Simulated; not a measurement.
# WMo2S6 at 2 levels of theory: results, times and hardware

The system is a crystal of composition WMo2S6. A run at the r²SCAN level (9 atoms, 12×12×2 k mesh) needed 4.0 min, on 4 threads of an Arm Neoverse N1.

Cell: 9 atoms, space group P3m1, edges of 3.186, 3.186 and 22.340 Å, angles of 90°, 90° and 120°, 21.82 Å³ per atom. Single points with forces, stress, bands on a path, DOS, Bader charges and populations, run with an electronic-structure code. Settings: a 12×12×2 k mesh; no spin polarisation. Each one ran with 4 threads of an Arm Neoverse N1.

| Method | Basis | Gap (eV) | Pressure (GPa) | Largest force (eV/Å) | Wall time | Notes |
| --- | --- | --- | --- | --- | --- | --- |
| PBE | PAW, 420 eV | 1.36 | 0.0 | 0.000 | 2.4 min | also fields on a grid |
| r²SCAN | PAW, 500 eV | 1.44 | −1.3 | 0.270 | 4.0 min |  |

No ratio is drawn from the two times, since the runs differ in settings.

The r²SCAN run was launched with `dft run input.yaml --threads 4 --pin off --max-ram 8192MiB --backend cpu --events-out ev --progress --plain --runs-dir out`.

Times are wall-clock times, each measured once on a shared host, where other jobs can slow it. The times of the program are those of a development build of December 2026. Gaps are read on the k mesh, which can miss the band edges. Results belong to these settings; their convergence is not shown here.
